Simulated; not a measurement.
# CH4AlSe: results and run times by method

CH4AlSe has 7 atoms, and is taken here with a charge of +1 and with spin multiplicity 1. A run at the r²SCAN50-D4/def2-TZVPP level (177 basis functions) needed 3.5 s, on 4 threads of an Arm Neoverse V1.

Neighbour distances: Al–Se 2.34 Å, Al–C 1.97 Å, Se–H 1.47 Å, C–H 1.09 to 1.10 Å. Single points with forces, computed with an electronic-structure code. Each one ran with 4 threads of an Arm Neoverse V1.
- B97M-V (x2c-TZVPPall, 177 functions): 6.0 s; energy −2712.43192 hartree
- r²SCAN50-D4 (def2-TZVPP, 177 functions): 3.5 s; energy −2684.15733 hartree

No ratio is drawn from the two times, since the runs differ in settings.

The r²SCAN50-D4/def2-TZVPP run was launched with `dft run in.yaml --threads 4 --pin off --events-out ev --progress --plain --max-ram 10444MiB`.

Each time is the wall time of a single run on a host shared with other jobs, which makes it rough. The program was a development build of December 2026, and later builds may differ in speed. Unless noted, its times include a search for a lower state from other starts. The results hold for the settings shown, and need not be converged.
